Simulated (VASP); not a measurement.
# What PBE and r²SCAN cost for K4CaU3O12

The system is a crystal of composition K4CaU3O12. A run at the r²SCAN level (20 atoms, 4×4×4 k mesh) took 48 min in VASP, with 1 MPI rank on an AMD EPYC 9R14 (Zen 4).

Cell: 20 atoms, space group Im-3m, edges of 7.426 Å, angles of 109.5°, 15.76 Å³ per atom. Single points with forces, stress and field gradients, computed with VASP 6.6.1. Settings: a 4×4×4 k mesh.
- PBE+SOC (plane waves to 520 eV with PAW (Ca_sv, K_sv, O, U); noncollinear spin; also populations): 13 min with 4 MPI ranks on an Intel Xeon 6975P-C (Granite Rapids); pressure 3.0 GPa, largest force 0.053 eV/Å
- r²SCAN (plane waves to 800 eV with PAW (Ca_sv, K_sv, O, U); no spin polarisation): 48 min with 1 MPI rank on an AMD EPYC 9R14 (Zen 4); gap 2.40 eV, pressure 0.6 GPa, largest force 0.271 eV/Å

No cost ratio is given, since the runs differ in hardware and settings. The time of r²SCAN includes a first step with PBE, which took 12 min.

Each step of the r²SCAN run was launched with `mpirun -np 1 vasp_std > vasp.out`.

Each time is the wall time of a single run on a host shared with other jobs, which makes it rough. Gaps are read on the k mesh, which can miss the band edges. Some runs may not have reached the lowest state. Results belong to these settings; their convergence is not shown here.
